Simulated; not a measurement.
# CH6GeS2: results and run times by method

CH6GeS2 (SMILES S[CH](S)[GeH3]) has 10 atoms, and is taken here as neutral and with spin multiplicity 1. A run at the CCSD(T)/def2-TZVPP level (247 basis functions) finished in 3.4 min, on 4 threads of an Arm Neoverse V1. Every run below took under five minutes.

Neighbour distances include: Ge–C 1.98 Å, C–S 1.80 to 1.82 Å, Ge–H 1.53 to 1.54 Å, S–H 1.35 Å. Single points, run with an electronic-structure code. Each one ran with 4 threads of an Arm Neoverse V1.

| Method | Basis | Energy (hartree) | Correlation energy (hartree) | HOMO–LUMO gap (eV) | Dipole (D) | Wall time | Notes |
| --- | --- | --- | --- | --- | --- | --- | --- |
| PBE-D4 | def2-TZVPP (247 functions) | −2914.41429 | – | 4.43 | 1.61 | 3.1 s | also forces |
| r²SCAN-D4 | def2-TZVPP (247 functions) | −2915.03699 | – | 4.94 | 1.71 | 6.5 s | also forces |
| B3LYP-D4 | def2-TZVPP (247 functions) | −2915.22520 | – | 6.09 | 1.64 | 6.5 s | also forces |
| PBE0-D4 | def2-TZVPP (247 functions) | −2914.54213 | – | 6.55 | – | 4.2 s |  |
| ωB97X-V | def2-TZVPP (247 functions) | −2914.80468 | – | 10.98 | – | 11 s |  |
| B2PLYP | def2-TZVPP (247 functions) | −2914.45847 | – | – | – | 7.5 s | 20 frozen orbitals |
| MP2 | def2-QZVPP (466 functions) | −2912.98023 | −1.10576 | – | – | 29 s | 20 frozen orbitals |
| CCSD(T) | def2-TZVPP (247 functions) | −2912.69448 | −0.88680 | – | – | 3.4 min | 20 frozen orbitals |

On like hardware and at like settings, r²SCAN-D4/def2-TZVPP took about 2.1 times as long as PBE-D4/def2-TZVPP, and B3LYP-D4/def2-TZVPP about 2.1 times. No ratio to PBE-D4/def2-TZVPP is drawn for the other higher levels, since the runs differ in settings.

The CCSD(T)/def2-TZVPP run was launched with `dft run in.yaml --threads 4 --pin off --events-out ev --progress --plain --max-ram 10444MiB`.

Each time is the wall time of a single run on a host shared with other jobs, which makes it rough. The times of the program are those of a development build of December 2026. Unless noted, its times include a search for a lower state from other starts. The results hold for the settings shown, and need not be converged.
